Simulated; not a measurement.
# The cost of calculations on La2ZrO4

The system is a crystal of composition La2ZrO4. A run at the r²SCAN level (7 atoms, 12×12×12 k mesh) took 1.8 min, on 1 thread of an Arm Neoverse V2.

Cell: 7 atoms, space group I4/mmm, edges of 7.572 Å, angles of 148.2°, 148.2° and 45.7°, 17.21 Å³ per atom. Single points with forces and stress, run with an electronic-structure code. Settings: a 12×12×12 k mesh; no spin polarisation. Hardware for each run: 1 thread of an Arm Neoverse V2.
- PBE (plane waves to 420 eV with PAW; also bands on a path, DOS, Bader charges, populations and fields on a grid): 3.7 min; gap 0.33 eV, pressure 0.0 GPa, largest force 0.003 eV/Å
- r²SCAN (plane waves to 500 eV with PAW): 1.8 min; gap 0.68 eV, pressure −1.4 GPa, largest force 0.118 eV/Å

No cost ratio is given, since the runs differ in settings.

The r²SCAN run was launched with `dft run input.yaml --threads 1 --pin off --max-ram 2560MiB --backend cpu --events-out ev --progress --plain --runs-dir out`.

Each time is the wall time of a single run on a shared host, where other jobs can slow it. The times of the program are those of a development build of December 2026. Gaps are read on the k mesh, which can miss the band edges. Results belong to these settings; their convergence is not shown here.
